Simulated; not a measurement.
# How long does CCSD(T) take for SiNTe?

SiNTe (SMILES [Si]=N[Te-]) has 3 atoms, and is taken here with a charge of −1 and with spin multiplicity 1. A run at the CCSD(T)/def2-TZVPPD level (144 basis functions) finished in 21 s, on 1 thread of an Intel Xeon Platinum 8259CL (Cascade Lake). Every run below took under a minute.

Neighbour distances: N–Te 2.03 Å, Si–N 1.58 Å. Single points, run with an electronic-structure code. Settings: core potential. Each one ran with 1 thread of an Intel Xeon Platinum 8259CL (Cascade Lake).
- PBE0 (def2-TZVPD, 139 functions; also forces): 4.8 s; energy −612.16116 hartree, HOMO–LUMO gap 3.27 eV
- CCSD(T) (def2-TZVPPD, 144 functions; 10 frozen orbitals): 21 s; energy −611.21371 hartree, correlation energy −0.79336 hartree

No cost ratio is given, since the runs differ in settings.

Neighbour distances: N–Te 2.03 Å, Si–N 1.58 Å. Single point, run with an electronic-structure code. Settings: def2-SVPD (79 functions); no search from other starts; core potential. r²SCAN-D4 took 1.9 s on 1 thread of an Intel Xeon Platinum 8259CL (Cascade Lake). Result: energy −612.21528 hartree, HOMO–LUMO gap 2.31 eV.

The highest filled level lies above zero in at least one run, where the extra charge is then held only by the finite basis.

The CCSD(T)/def2-TZVPPD run was launched with `dft run input.yaml --threads 1 --pin off --max-ram 2610MiB --events-out events.jsonl --progress --plain --runs-dir runs`.

Times are wall-clock times, each measured once on a shared host, where other jobs can slow it. The program was a development build of December 2026, and later builds may differ in speed. Unless noted, its times include a search for a lower state from other starts. Results belong to these settings; their convergence is not shown here.
